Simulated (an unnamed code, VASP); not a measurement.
# The cost of calculations on ZnSnP2

The system is a crystal of composition ZnSnP2. A run at the G₀W₀@PBE level (4 atoms, 4×4×4 k mesh) took 1.9 min in the unnamed code, on one NVIDIA H100 GPU and 2 threads of an AMD EPYC 7R13 (Zen 3).

Cell: 4 atoms, space group P-4m2, edges of 4.005, 4.005 and 5.630 Å, angles of 90°, 22.58 Å³ per atom. Single points, run with the unnamed code. Settings: no spin polarisation.

| Method | Basis | k mesh | Gap (eV) | Pressure (GPa) | Largest force (eV/Å) | Wall time | Hardware | Notes |
| --- | --- | --- | --- | --- | --- | --- | --- | --- |
| PBE | PAW, 420 eV | 4×4×4 | 0.56 | 2.1 | 0.082 | 2.7 s | 4 threads, Arm Neoverse N1 | also forces, stress and fields on a grid |
| r²SCAN | PAW, 500 eV | 6×6×4 | 0.86 | 0.0 | 0.000 | 20 s | 2 threads, Arm Neoverse N1 | also forces, stress, bands on a path and fields on a grid |
| HSE06 | PAW, 420 eV | 4×4×4 | 1.31 | 0.5 | 0.238 | 28 s | 1 × NVIDIA H100 + 2 threads, AMD EPYC 7R13 (Zen 3) | also forces, stress and bands on a path |
| PBE0 | PAW, 420 eV | 4×4×4 | 1.97 | 0.3 | 0.253 | 2.5 min | 2 threads, Arm Neoverse N1 | also forces, stress and bands on a path |
| G₀W₀@HSE06 | PAW, 420 eV | 4×4×4 | 1.47 | – | – | 2.6 min | 1 × NVIDIA H100 + 2 threads, AMD EPYC 7R13 (Zen 3) | 495 empty bands; screening to 180 eV; contour deformation |
| G₀W₀@PBE | PAW, 420 eV | 4×4×4 | 1.06 | – | – | 1.9 min | 1 × NVIDIA H100 + 2 threads, AMD EPYC 7R13 (Zen 3) | 960 empty bands; screening to 260 eV; contour deformation |
| G₀W₀@PBE0 | PAW, 420 eV | 4×4×4 | 1.64 | – | – | 2.6 min | 1 × NVIDIA H100 + 2 threads, AMD EPYC 7R13 (Zen 3) | 495 empty bands; screening to 180 eV; contour deformation |

No ratio to PBE is drawn for the higher levels, since the runs differ in hardware and settings. The gap is 0.75 eV wider with HSE06 than with PBE. The 1.47 eV of G₀W₀@HSE06 is a quasiparticle gap; its starting point has 1.31 eV.

The cell is the same as above. Single points, computed with VASP 6.6.1. Settings: no spin polarisation.

| Method | Basis | k mesh | Gap (eV) | Pressure (GPa) | Largest force (eV/Å) | Notes |
| --- | --- | --- | --- | --- | --- | --- |
| PBE | PAW (P, Sn_d, Zn), 500 eV | 6×6×4 | 0.57 | 2.0 | 0.072 | also forces, stress and fields on a grid |
| r²SCAN | PAW (P, Sn_d, Zn), 550 eV | 4×4×2 | 0.86 | 0.0 | 0.027 | also forces and stress |
| HSE06 | PAW (P, Sn_d, Zn), 400 eV | 4×4×4 | 1.32 | 0.2 | 0.256 | also forces and stress |
| G₀W₀@PBE | PAW (P_GW, Sn_d_GW, Zn_GW), 500 eV | 6×6×4 | 1.16 | – | – | 164 bands; screening to 80 eV; PRECFOCK = Fast |

The 1.16 eV of G₀W₀@PBE is a quasiparticle gap; its starting point has 0.56 eV.

Starting cell: 4 atoms, space group P-4m2, edges of 4.045, 4.045 and 5.674 Å, angles of 90°, 23.21 Å³ per atom. Relaxations of cell and atoms, computed with the unnamed code. Settings: a 6×6×4 k mesh; no spin polarisation. Each run used 2 threads of an Arm Neoverse V1.

| Method | Basis | Relaxed volume (Å³/atom) | Gap (eV) | Wall time |
| --- | --- | --- | --- | --- |
| LDA | PAW, 420 eV | 21.69 | 0.47 | 16 s |
| r²SCAN | PAW, 500 eV | 22.58 | 0.86 | 37 s |

No ratio is drawn from the two times, since the runs differ in settings.

The r²SCAN (unnamed code, relaxation) run was launched with `dft run input.yaml --threads 2 --pin off --max-ram 2211MiB --backend cpu --events-out ev --progress --plain --runs-dir out`.

Times are wall-clock times, each measured once on a host shared with other jobs, which makes it rough. Other jobs may have used the GPU too. The times of the unnamed code are those of a development build of December 2026. Gaps are read on the k mesh, which can miss the band edges. Results belong to these settings; their convergence is not shown here.
